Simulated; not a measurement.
# Timings for C2H6BiBr: PBE, CCSD(T) and more

C2H6BiBr has 10 atoms, and is taken here with a charge of +1 and with spin multiplicity 2. A run at the CCSD(T)/def2-SVP level (116 basis functions) needed 54 s, on 4 threads of an Arm Neoverse V2, building on an earlier run. Every run below took under a minute.

Neighbour distances: Bi–Br 2.64 Å, C–Bi 2.27 Å, C–H 1.10 Å. Single points, computed with an electronic-structure code. Settings: unrestricted; no search from other starts; core potential; started from an earlier run. Each run used 4 threads of an Arm Neoverse V2.

| Method | Basis | Energy (hartree) | Correlation energy (hartree) | Wall time | Notes |
| --- | --- | --- | --- | --- | --- |
| PBE-D4 | def2-TZVP (196 functions) | −2867.90468 | – | 3.5 s |  |
| r²SCAN-D4 | def2-TZVP (196 functions) | −2868.40279 | – | 8.5 s |  |
| PBE0-D4 | def2-TZVP (196 functions) | −2867.97108 | – | 5.5 s |  |
| CCSD(T) | def2-SVP (116 functions) | −2865.23228 | −0.69128 | 54 s | 15 frozen orbitals |

No ratio to PBE-D4/def2-TZVP is drawn for r²SCAN-D4/def2-TZVP, PBE0-D4/def2-TZVP or CCSD(T)/def2-SVP, because of different settings or a start from an earlier run.

The CCSD(T)/def2-SVP run was launched with `dft run in.yaml --threads 4 --pin off --events-out ev --progress --plain --max-ram 3916MiB`.

Each time is the wall time of a single run on a host shared with other jobs, which makes it rough. The program was a development build of December 2026, and later builds may differ in speed. Results belong to these settings; their convergence is not shown here.
